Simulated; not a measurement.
# C5H5F3O2 at 11 levels of theory: results, times and hardware

C5H5F3O2 (SMILES CC(=O)CC(=O)C(F)(F)F) has 15 atoms, and is taken here as neutral and with spin multiplicity 1. A run at the CCSD(T)/def2-TZVPP level (380 basis functions) took 18 s, on one NVIDIA H100 GPU and 2 threads of an AMD EPYC 7R13 (Zen 3). Every run below took under a minute.

Neighbour distances: C–F 1.32 to 1.34 Å, C–O 1.19 to 1.20 Å, C–C 1.50 to 1.55 Å, C–H 1.09 Å. Single points, computed with an electronic-structure code. Each run used one NVIDIA H100 GPU and 2 threads of an AMD EPYC 7R13 (Zen 3).

| Method | Basis | Energy (hartree) | Correlation energy (hartree) | HOMO–LUMO gap (eV) | Dipole (D) | Wall time | Notes |
| --- | --- | --- | --- | --- | --- | --- | --- |
| BLYP-D4 | def2-TZVPP (380 functions) | −643.69432 | – | 3.54 | – | 2.5 s |  |
| revPBE-D4 | def2-TZVPP (380 functions) | −643.62464 | – | 3.53 | – | 3.9 s |  |
| B97M-V | def2-TZVPP (380 functions) | −643.64461 | – | 4.30 | – | 4.3 s |  |
| r²SCAN-D4 | def2-TZVPP (380 functions) | −643.48890 | – | 3.99 | 4.73 | 4.2 s | also forces |
| BHLYP-D4 | def2-TZVPP (380 functions) | −643.49719 | – | 9.08 | – | 3.0 s |  |
| HSE06-D4 | def2-TZVPP (380 functions) | −643.09673 | – | 5.43 | – | 3.2 s |  |
| PBE0-D4 | def2-TZVPP (380 functions) | −643.12649 | – | 6.23 | – | 3.3 s |  |
| PBE-QIDH | def2-TZVPP (380 functions) | −643.02609 | – | – | – | 4.1 s | 10 frozen orbitals |
| MP2 | def2-QZVPP (720 functions) | −642.75010 | −2.15606 | – | – | 5.5 s | 10 frozen orbitals |
| RPA@PBE | def2-TZVPP (380 functions) | −643.50469 | −3.05976 | – | – | 4.3 s | 10 frozen orbitals |
| CCSD(T) | def2-TZVPP (380 functions) | −642.66693 | −2.10069 | – | – | 18 s | 10 frozen orbitals |

No ratio to BLYP-D4/def2-TZVPP is drawn for the higher levels, because of different settings or a GPU on a shared host.

The CCSD(T)/def2-TZVPP run was launched with `dft run in.yaml --threads 2 --pin off --events-out ev --progress --plain --max-ram 22528MiB --backend cuda --devices 0, --max-vram 18GiB`.

Each time is the wall time of a single run on a host shared with other jobs, which makes it rough. Other jobs may have used the GPU too. The times of the program are those of a development build of December 2026. Unless noted, its times include a search for a lower state from other starts. Results belong to these settings; their convergence is not shown here.
